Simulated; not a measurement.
# BSi54: results and run times by method

The system is a supercell of composition BSi54 with a charge of −1 per cell. A run at the HSE06 level (55 atoms, 1×1×1 shifted k mesh) needed 33 s, on 8 threads of an Intel Xeon 6975P-C (Granite Rapids), building on an earlier run.

Cell: 55 atoms, edges of 11.603 Å, angles of 60°, 20.08 Å³ per atom. Single points with forces, run with an electronic-structure code. Settings: no spin polarisation. Each run used 8 threads of an Intel Xeon 6975P-C (Granite Rapids).
- PBE (plane waves to 420 eV with PAW (an earlier set); 2×2×2 shifted mesh; started from an earlier run; also populations and analysis of states): 5.6 s; gap 0.10 eV, largest force 0.034 eV/Å
- r²SCAN (plane waves to 500 eV with PAW (an earlier set); 2×2×2 shifted mesh): 14 s; gap 0.17 eV, largest force 0.272 eV/Å
- HSE06 (plane waves to 420 eV with PAW (an earlier set); 1×1×1 shifted mesh; started from an earlier run; also populations and analysis of states): 33 s; largest force 0.340 eV/Å

No ratio to PBE is drawn for r²SCAN or HSE06, since the runs differ in settings. At one k point in this cell, the results of HSE06 may be off.

The HSE06 run was launched with `dft run input.yaml --threads 8 --pin off --max-ram 18841MiB --backend cpu --events-out ev --progress --plain --runs-dir out`.

Each time is the wall time of a single run on a shared host, where other jobs can slow it. The program was a development build of December 2026, and later builds may differ in speed. Gaps lie between the cell's highest filled and lowest empty level on the k mesh. The results hold for the settings shown, and need not be converged.
